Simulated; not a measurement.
# C4H5BCl2O2: results and run times by method

C4H5BCl2O2 (SMILES C#CC(Cl)(Cl)CB(O)O) has 14 atoms, and is taken here as neutral and with spin multiplicity 1. A run at the r²SCAN-D4/def2-SVP level (159 basis functions) finished in 2.8 s, on 4 threads of an Arm Neoverse V1.

Neighbour distances include: C–Cl 1.81 Å, B–O 1.35 Å, C–C 1.20 to 1.52 Å, B–C 1.62 Å. Single points, computed with an electronic-structure code. Hardware for each run: 4 threads of an Arm Neoverse V1.

| Method | Basis | Energy (hartree) | Wall time | Notes |
| --- | --- | --- | --- | --- |
| r²SCAN-D4 | def2-SVP (159 functions) | −1250.40295 | 2.8 s | no search from other starts |
| HF | STO-3G (58 functions) | −1233.76972 | 0.30 s |  |

No ratio is drawn from the two times, since the runs differ in settings.

The r²SCAN-D4/def2-SVP run was launched with `dft run input.yaml --threads 4 --pin off --max-ram 7830MiB --events-out events.jsonl --progress --plain --runs-dir runs`.

Each time is the wall time of a single run on a shared host, where other jobs can slow it. The times of the program are those of a development build of December 2026. Unless noted, its times include a search for a lower state from other starts. Results belong to these settings; their convergence is not shown here.
